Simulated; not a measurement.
# Timings for CH4SiTe: PBE, CCSD(T) and more

CH4SiTe has 7 atoms, and is taken here as neutral and with spin multiplicity 1. A run at the CCSD(T)/def2-TZVPP level (179 basis functions) finished in 20 s, on 2 threads of an Intel Xeon 6975P-C (Granite Rapids).

Neighbour distances include: Si–Te 2.68 Å, C–Te 2.18 Å, Si–C 1.91 Å, Te–H 1.66 Å. Single points, computed with an electronic-structure code. Settings: def2-TZVPP (179 functions); core potential. Hardware for each run: 2 threads of an Intel Xeon 6975P-C (Granite Rapids).

| Method | Energy (hartree) | Correlation energy (hartree) | HOMO–LUMO gap (eV) | Wall time | Notes |
| --- | --- | --- | --- | --- | --- |
| PBE-D4 | −597.79319 | – | – | 1.2 s |  |
| r²SCAN-D4 | −598.04943 | – | – | 2.3 s |  |
| B3LYP-D4 | −598.12062 | – | – | 1.8 s |  |
| PBE0-D4 | −597.84152 | – | 4.79 | 1.9 s |  |
| ωB97M-V | −597.92094 | – | – | 4.9 s |  |
| CCSD(T) | −596.88072 | −0.79189 | – | 20 s | 10 frozen orbitals |

On like hardware and at like settings, r²SCAN-D4 took about 1.8 times as long as PBE-D4, ωB97M-V about 3.9 times and CCSD(T) about 16 times.

The CCSD(T) run was launched with `dft run in.yaml --threads 2 --pin off --events-out ev --progress --plain --max-ram 4352MiB`.

Times are wall-clock times, each measured once on a shared host, where other jobs can slow it. The times of the program are those of a development build of December 2026. Unless noted, its times include a search for a lower state from other starts. The results hold for the settings shown, and need not be converged.
